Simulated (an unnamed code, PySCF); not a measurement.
C4H11BO at 14 levels of theory: results, times and hardware

C4H11BO has 17 atoms, and is taken here as neutral and with spin multiplicity 1. A run at the CCSD(T)/def2-SVP level (139 basis functions) finished in 14 s in the unnamed code, on one NVIDIA H100 GPU and 2 threads of an AMD EPYC 7R13 (Zen 3), building on an earlier run.

Neighbour distances include: C–O 1.46 to 1.47 Å, B–O 1.63 Å, C–C 1.52 to 1.54 Å, C–H 1.11 Å. Single points, computed with the unnamed code. Settings: no search from other starts.

Method      Basis                      Energy (hartree)  Correlation energy (hartree)  HOMO–LUMO gap (eV)  Dipole (D)  Wall time  Hardware                                            Notes
BLYP-D4     def2-TZVP (252 functions)  −259.07933        –                             5.80                –           4.4 s      2 threads, AMD EPYC 7R13 (Zen 3)                    started from an earlier run
PBE-D4      def2-TZVP (252 functions)  −258.84082        –                             5.85                –           6.0 s      2 threads, AMD EPYC 7R13 (Zen 3)                    started from an earlier run
r²SCAN-D4   def2-TZVP (252 functions)  −259.02734        –                             6.79                –           9.5 s      2 threads, AMD EPYC 7R13 (Zen 3)                    started from an earlier run
HF          6-31G (76 functions)       −257.27302        –                             16.02               –           1.0 s      2 threads, AMD EPYC 7R13 (Zen 3)
LC-ωPBE     def2-TZVP (252 functions)  −259.02564        –                             12.95               –           5.5 s      2 threads, AMD EPYC 7R13 (Zen 3)                    started from an earlier run
PBE0-D4     def2-TZVP (252 functions)  −258.87759        –                             8.06                5.75        16 s       2 threads, AMD EPYC 7R13 (Zen 3)                    started from an earlier run; also forces
r²SCAN0-D4  def2-TZVP (252 functions)  −259.00433        –                             8.71                –           10 s       2 threads, AMD EPYC 7R13 (Zen 3)                    started from an earlier run
MP2         def2-TZVP (252 functions)  −258.50336        −1.02424                      –                   –           7.0 s      2 threads, AMD EPYC 7R13 (Zen 3)                    6 frozen orbitals; started from an earlier run
RPA@PBE     def2-TZVP (252 functions)  −259.12478        −1.70760                      –                   –           13 s       2 threads, AMD EPYC 7R13 (Zen 3)                    6 frozen orbitals; started from an earlier run
CCSD(T)     def2-SVP (139 functions)   −258.15206        −0.95685                      –                   –           14 s       1 × NVIDIA H100 + 2 threads, AMD EPYC 7R13 (Zen 3)  6 frozen orbitals; started from an earlier run

No ratio to PBE-D4/def2-TZVP is drawn for the higher levels, because of different hardware or settings or a start from an earlier run. A busy host probably lengthened the run of CCSD(T)/def2-SVP.

Another geometry was used too. Neighbour distances include: C–O 1.44 Å, B–O 1.63 Å, C–C 1.52 to 1.54 Å, C–H 1.09 Å. Single points, computed with the unnamed code. Settings: def2-TZVPP (340 functions). Hardware for each run: 4 threads of an Arm Neoverse V1.

Method     Energy (hartree)  HOMO–LUMO gap (eV)  Wall time  Notes
revPBE-D4  −259.13963        6.15                4.0 s
PBE-QIDH   −258.83916        –                   12 s       6 frozen orbitals

On like hardware and at like settings, PBE-QIDH took about 2.9 times as long as revPBE-D4.

Another geometry was used too. Neighbour distances include: C–O 1.44 to 1.45 Å, B–O 1.62 Å, C–C 1.51 to 1.53 Å, C–H 1.10 Å. NMR calculations, computed with PySCF 2.14.0 (with in-house routines). Settings: pcSseg-1 (157 functions); density fitting. Hardware for each run: 1 thread of an AMD EPYC.

Method  Mean C shielding (ppm)  Mean H shielding (ppm)  HOMO–LUMO gap (eV)  Notes
KT2     129.5                   28.24                   6.03
PBE0    131.7                   28.40                   8.26                also field gradients and fields on a grid

The CCSD(T)/def2-SVP run was launched with:
    dft run in.yaml --threads 2 --pin off --events-out ev --progress --plain --max-ram 32768MiB --backend cuda --devices 0, --max-vram 18GiB

Times are wall-clock times, each measured once on a host shared with other jobs, which makes it rough. Other jobs may have used the GPU too. The unnamed code was a development build of December 2026, and later builds may differ in speed. Unless noted, its times include a search for a lower state from other starts. Results belong to these settings; their convergence is not shown here.
